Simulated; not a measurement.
What PBE and HSE06 cost for HgBr2

The system is a crystal of composition HgBr2. A run at the HSE06 level (3 atoms, 4×4×4 k mesh) took 15 s, on 2 threads of an Arm Neoverse V1.

Cell: 3 atoms, space group Fm-3m, edges of 4.968 Å, angles of 60°, 28.91 Å³ per atom. Single points with forces and stress, computed with an electronic-structure code. Settings: no spin polarisation.

Method  Basis        k mesh  Gap (eV)  Pressure (GPa)  Wall time  Hardware                    Notes
PBE     PAW, 420 eV  4×4×4   none      1.3             0.94 s     4 threads, Arm Neoverse N1
r²SCAN  PAW, 500 eV  6×6×6   none      0.0             3.5 s      2 threads, Arm Neoverse V1  also bands on a path
HSE06   PAW, 420 eV  4×4×4   none      −0.3            15 s       2 threads, Arm Neoverse V1

No ratio to PBE is drawn for r²SCAN or HSE06, since the runs differ in hardware or settings.

Starting cell: 3 atoms, space group Fm-3m, edges of 4.905 Å, angles of 60°, 27.82 Å³ per atom. Relaxation of cell and atoms, computed with an electronic-structure code. Further output: fields on a grid. Settings: plane waves to 500 eV with PAW; a 6×6×6 k mesh; no spin polarisation. r²SCAN+rVV10 took 17 s on 2 threads of an Arm Neoverse V2. Result: relaxed volume 28.26 Å³/atom, no gap.

The HSE06 run was launched with:
    dft run input.yaml --threads 2 --pin off --max-ram 2211MiB --backend cpu --events-out ev --progress --plain --runs-dir out

Each time is the wall time of a single run on a shared host, where other jobs can slow it. The times of the program are those of a development build of December 2026. Results belong to these settings; their convergence is not shown here.
